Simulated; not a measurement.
# What PBE and HSE06 cost for Ga20As20H2O

The system is a slab of composition Ga20As20H2O. A run at the HSE06-D3(BJ) level (43 atoms, 3×2×1 k mesh) needed 1.8 min, on one NVIDIA H100 GPU and 2 threads of an AMD EPYC 7R13 (Zen 3). Every run below took under five minutes.

Cell: 43 atoms, edges of 7.995, 11.306 and 23.495 Å, angles of 90°. Single points, computed with an electronic-structure code. Settings: a 3×2×1 k mesh; no spin polarisation. Each one ran with one NVIDIA H100 GPU and 2 threads of an AMD EPYC 7R13 (Zen 3).

| Method | Basis | Gap (eV) | Largest force (eV/Å) | Wall time | Notes |
| --- | --- | --- | --- | --- | --- |
| LDA | PAW, 420 eV | 0.16 | 1.576 | 14 s | also forces |
| PBE | PAW, 420 eV | 0.26 | 1.471 | 27 s | also forces |
| r²SCAN | PAW, 500 eV | 0.50 | 1.584 | 15 s | also forces |
| HSE06-D3(BJ) | PAW, 420 eV | 0.88 | – | 1.8 min |  |

No ratio to PBE is drawn for r²SCAN or HSE06-D3(BJ), since the runs differ in settings. The gap is 0.62 eV wider with HSE06-D3(BJ) than with PBE. The forces show that the atoms are well away from equilibrium.

Each time is the wall time of a single run on a shared host, where other jobs can slow it. Other jobs may have used the GPU too. The times of the program are those of a development build of December 2026. Gaps lie between the cell's highest filled and lowest empty level on the k mesh. The results hold for the settings shown, and need not be converged.
